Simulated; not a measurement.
SnN2H3Cl: results and run times by method

SnN2H3Cl (SMILES [Cl][SnH-2].[NH+]#[NH+]) has 7 atoms, and is taken here as neutral and with spin multiplicity 1. A run at the r²SCAN-D4/def2-SVP level (87 basis functions) needed 4.8 s, on 1 thread of an AMD EPYC (Zen 3). Every run below took under ten seconds.

Neighbour distances: Sn–Cl 2.37 Å, N–N 1.19 Å, Sn–H 1.90 Å, N–H 1.04 to 1.07 Å. No bond of normal length joins SnHCl and N2H2, which come within 2.45 Å. Single points, run with an electronic-structure code. Each one ran with 1 thread of an AMD EPYC (Zen 3).

Method     Basis                    Energy (hartree)  HOMO–LUMO gap (eV)  Wall time  Notes
r²SCAN-D4  def2-SVP (87 functions)  −785.51924        2.41                4.8 s      no search from other starts; core potential
HF         STO-3G (49 functions)    −6527.00088       –                   1.9 s

No ratio is drawn from the two times, since the runs differ in settings.

The r²SCAN-D4/def2-SVP run was launched with:
    dft run input.yaml --threads 1 --pin off --max-ram 2610MiB --events-out events.jsonl --progress --plain --runs-dir runs

Each time is the wall time of a single run on a host shared with other jobs, which makes it rough. The program was a development build of December 2026, and later builds may differ in speed. Unless noted, its times include a search for a lower state from other starts. Results belong to these settings; their convergence is not shown here.
